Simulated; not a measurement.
# How long does HSE06 take for NaIn32O48?

The system is a supercell of composition NaIn32O48 with a charge of −1 per cell. A run at the HSE06 level (81 atoms, 1×1×1 shifted k mesh) took 38 s, on one NVIDIA GB300 GPU and 8 threads of an Arm Neoverse V2. Every run below took under a minute.

Cell: 81 atoms, edges of 10.161 Å, angles of 90°, 12.95 Å³ per atom. Single point with forces, populations and analysis of states, run with an electronic-structure code. Settings: plane waves to 420 eV with PAW; a 1×1×1 shifted k mesh; no spin polarisation; symmetry off. HSE06 took 38 s on one NVIDIA GB300 GPU and 8 threads of an Arm Neoverse V2. Result: gap 1.66 eV, largest force 0.077 eV/Å.

At one k point in this cell, the results of HSE06 may be off.

Starting cell: 81 atoms, edges of 10.161 Å, angles of 90°, 12.95 Å³ per atom. Its atoms' positions may differ from those above. Relaxation of the atoms, computed with an electronic-structure code. Further output: populations. Settings: plane waves to 420 eV with PAW; a 1×1×1 shifted k mesh; no spin polarisation; symmetry off. PBEsol took 5.8 s on one NVIDIA GB300 GPU and 8 threads of an Arm Neoverse V2. Result: gap 1.40 eV.

The HSE06 run was launched with `dft run in.yaml --threads 8 --pin off --max-ram 118750MiB --runs-dir r --events-out ev --progress --plain --backend cuda --devices 0,`.

Times are wall-clock times, each measured once on a host shared with other jobs, which makes it rough. Other jobs may have used the GPU too. The program was a development build of December 2026, and later builds may differ in speed. Gaps lie between the cell's highest filled and lowest empty level on the k mesh. The results hold for the settings shown, and need not be converged.
